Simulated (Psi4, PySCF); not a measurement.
# C2H2FO: results and run times by method

C2H2FO (SMILES [O-]C=CF) has 6 atoms, and is taken here with a charge of −1 and with spin multiplicity 1. A run at the MP3/aug-cc-pVDZ level (110 basis functions) needed 28 s in Psi4, on 1 thread of an Intel Xeon 6975P-C (Granite Rapids).

Neighbour distances: C–F 1.41 Å, C–O 1.26 Å, C–C 1.35 Å, C–H 1.08 to 1.12 Å. Single points, run with Psi4 1.11.

| Method | Basis | Energy (hartree) | Correlation energy (hartree) | HOMO–LUMO gap (eV) | Wall time | Hardware | Notes |
| --- | --- | --- | --- | --- | --- | --- | --- |
| M06-L | 6-311+G** (100 functions) | −252.50768 | – | 3.05 | 51 s | 1 thread, Intel Xeon Platinum 8259CL (Cascade Lake) |  |
| HF | STO-3G (22 functions) | −247.60339 | – | 14.85 | 1.4 s | 1 thread, AMD EPYC 9R45 (Zen 5) |  |
| B3LYP | 3-21G (40 functions) | −251.04070 | – | 6.76 | 5.7 s | 1 thread, Intel Xeon Platinum 8559C (Emerald Rapids) |  |
| PBE0 | 6-311+G** (100 functions) | −252.27732 | – | 4.33 | 25 s | 1 thread, Intel Xeon Platinum 8259CL (Cascade Lake) |  |
| TPSS0 | 3ZaPa-NR (192 functions) | −252.58389 | – | 2.25 | 37 s | 1 thread, Intel Xeon Platinum 8559C (Emerald Rapids) | density fitting; also forces |
| MP2 | cc-pVTZ (148 functions) | −252.05977 | −0.81758 | – | 18 s | 1 thread, AMD EPYC 9R45 (Zen 5) | 4 frozen orbitals |
| MP3 | aug-cc-pVDZ (110 functions) | −252.14171 | −0.69445 | – | 28 s | 1 thread, Intel Xeon 6975P-C (Granite Rapids) | 4 frozen orbitals; ZORA; fitted SCF |

No ratio to M06-L/6-311+G** is drawn for the higher levels, since the runs differ in hardware or settings. The highest filled level lies above zero in at least one run, where the extra charge is then held only by the finite basis.

Another geometry was used too. Neighbour distances: C–F 1.39 Å, C–O 1.26 Å, C–C 1.37 Å, C–H 1.09 to 1.14 Å. Single points, computed with PySCF 2.14.0 (with in-house routines). Settings: density fitting. Each one ran with 1 thread of an Intel Xeon at 2.7 GHz.

| Method | Basis | Energy (hartree) | HOMO–LUMO gap (eV) |
| --- | --- | --- | --- |
| BP86-D3(BJ) | def2-SV(P) (60 functions) | −252.26258 | 4.86 |
| ωB97X-D3(BJ) | ma-def2-TZVP (152 functions) | −252.62592 | 6.89 |

The highest filled level lies above zero in at least one run, where the extra charge is then held only by the finite basis.

The MP3/aug-cc-pVDZ run was launched with `python calc.py`.

Each time is the wall time of a single run on a host shared with other jobs, which makes it rough. The results hold for the settings shown, and need not be converged.
